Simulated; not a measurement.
# AlH3Cl: results and run times by method

AlH3Cl has 5 atoms, and is taken here as neutral and with spin multiplicity 2. A geometry optimisation at the CAM-B3LYP/def2-SVP level (51 basis functions) finished in 7.6 s, on 1 thread of an Intel Xeon 6975P-C (Granite Rapids). Every run below took under ten seconds.

Neighbour distances at the start: Al–Cl 2.19 Å, Al–H 1.57 Å. No bond of normal length joins AlH2Cl and H, which come within 2.57 Å. Geometry optimisation, computed with an electronic-structure code. Settings: def2-SVP (51 functions); unrestricted. CAM-B3LYP took 7.6 s on 1 thread of an Intel Xeon 6975P-C (Granite Rapids). Result: energy −704.16971 hartree, dipole 1.27 D.

Neighbour distances at the start: Al–Cl 2.19 Å, Al–H 1.59 Å. No bond of normal length joins AlH2Cl and H, which come within 2.57 Å. Geometry optimisation, computed with an electronic-structure code. Settings: def2-SVP (51 functions); unrestricted. LDA took 4.0 s on 1 thread of an Arm Neoverse V1. Result: energy −701.55938 hartree, dipole 1.27 D.

The CAM-B3LYP run was launched with `dft run input.yaml --threads 1 --pin off --max-ram 2048MiB --backend cpu --events-out ev --progress --plain --runs-dir out`.

Each time is the wall time of a single run on a shared host, where other jobs can slow it. The program was a development build of December 2026, and later builds may differ in speed. Unless noted, its times include a search for a lower state from other starts. The results hold for the settings shown, and need not be converged.
